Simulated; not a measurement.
# What PBEsol and HSE06 cost for B23SnO36

The system is a supercell of composition B23SnO36 with a charge of +1 per cell. A run at the HSE06 level (60 atoms, 1×1×1 shifted k mesh) finished in 66 s, on 8 threads of an Arm Neoverse V2, building on an earlier run.

Cell: 60 atoms, edges of 11.257, 11.257 and 9.429 Å, angles of 131.3°, 131.3° and 84°, 9.13 Å³ per atom. Single points with forces, computed with an electronic-structure code. Settings: no spin polarisation. Each run used 8 threads of an Arm Neoverse V2.

| Method | Basis | k mesh | Gap (eV) | Largest force (eV/Å) | Wall time | Notes |
| --- | --- | --- | --- | --- | --- | --- |
| PBEsol | PAW (an earlier set), 420 eV | 2×2×2 shifted | 4.05 | 0.073 | 16 s | started from an earlier run; also populations and analysis of states |
| r²SCAN | PAW (an earlier set), 500 eV | 1×1×1 shifted | 4.82 | 0.336 | 8.7 s |  |
| HSE06 | PAW (an earlier set), 420 eV | 1×1×1 shifted | 6.10 | 0.560 | 66 s | started from an earlier run; also populations and analysis of states |

No ratio to PBEsol is drawn for r²SCAN or HSE06, since the runs differ in settings.

The HSE06 run was launched with `dft run input.yaml --threads 8 --pin off --max-ram 19783MiB --backend cpu --events-out ev --progress --plain --runs-dir out`.

Times are wall-clock times, each measured once on a host shared with other jobs, which makes it rough. The program was a development build of December 2026, and later builds may differ in speed. Gaps lie between the cell's highest filled and lowest empty level on the k mesh. The 1×1×1 and 2×2×2 meshes are coarse, and a denser one would cost more. The results hold for the settings shown, and need not be converged.
